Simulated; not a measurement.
Timings for AlSi2H3O: PBE, CCSD(T) and more

AlSi2H3O (SMILES O=[Si]1[AlH][SiH2]1) has 7 atoms, and is taken here as neutral and with spin multiplicity 1. A run at the CCSD(T)/def2-TZVPP level (199 basis functions) finished in 48 s, on 2 threads of an Arm Neoverse V2.

Neighbour distances include: Si–Si 2.31 Å, Al–Si 2.40 to 2.43 Å, Si–O 1.52 Å, Si–H 1.50 to 1.59 Å. Single points, run with an electronic-structure code. Settings: def2-TZVPP (199 functions). Each one ran with 2 threads of an Arm Neoverse V2.

Method     Energy (hartree)  Correlation energy (hartree)  HOMO–LUMO gap (eV)  Wall time  Notes
PBE-D4     −897.96575        –                             –                   2.6 s
r²SCAN-D4  −898.34911        –                             –                   6.0 s
B3LYP-D4   −898.53169        –                             –                   3.4 s
PBE0-D4    −898.02846        –                             4.55                3.7 s
ωB97M-V    −898.37404        –                             –                   12 s
CCSD(T)    −896.99614        −0.61257                      –                   48 s       16 frozen orbitals

On like hardware and at like settings, r²SCAN-D4 took about 2.3 times as long as PBE-D4, ωB97M-V about 4.7 times and CCSD(T) about 19 times.

The CCSD(T) run was launched with:
    dft run in.yaml --threads 2 --pin off --events-out ev --progress --plain --max-ram 4352MiB

Times are wall-clock times, each measured once on a host shared with other jobs, which makes it rough. The program was a development build of December 2026, and later builds may differ in speed. Unless noted, its times include a search for a lower state from other starts. Results belong to these settings; their convergence is not shown here.
